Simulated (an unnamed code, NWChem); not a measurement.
# C2H7Ge: results and run times by method

C2H7Ge (SMILES [CH2][CH2][GeH3]) has 10 atoms, and is taken here as neutral and with spin multiplicity 2. A run at the PBE0/def2-SVP level (95 basis functions) finished in 30 s in NWChem, on 1 thread of an Intel Xeon 6975P-C (Granite Rapids).

Neighbour distances: Ge–C 1.99 Å, C–C 1.46 Å, Ge–H 1.54 Å, C–H 1.08 to 1.09 Å. Single points with forces, run with NWChem 7.3.0. Settings: def2-SVP (95 functions); unrestricted. Each one ran with 1 thread of an Intel Xeon 6975P-C (Granite Rapids).
- HF: 23 s; energy −2154.80207 hartree, dipole 0.42 D
- PBE0: 30 s; energy −2156.67180 hartree, dipole 0.42 D

No cost ratio is given, since the runs differ in settings.

Another geometry was used too. Neighbour distances: Ge–C 2.03 Å, C–C 1.45 Å, Ge–H 1.50 to 1.51 Å, C–H 1.07 to 1.09 Å. Single point, computed with the unnamed code. Settings: def2-SVP (95 functions); unrestricted; no search from other starts. r²SCAN-D4 result: energy −2156.97645 hartree.

The PBE0 run was launched with `nwchem c2h7ge.nw > c2h7ge.out`.

Each time is the wall time of a single run on a shared host, where other jobs can slow it. The unnamed code was a development build of December 2026. Results belong to these settings; their convergence is not shown here.
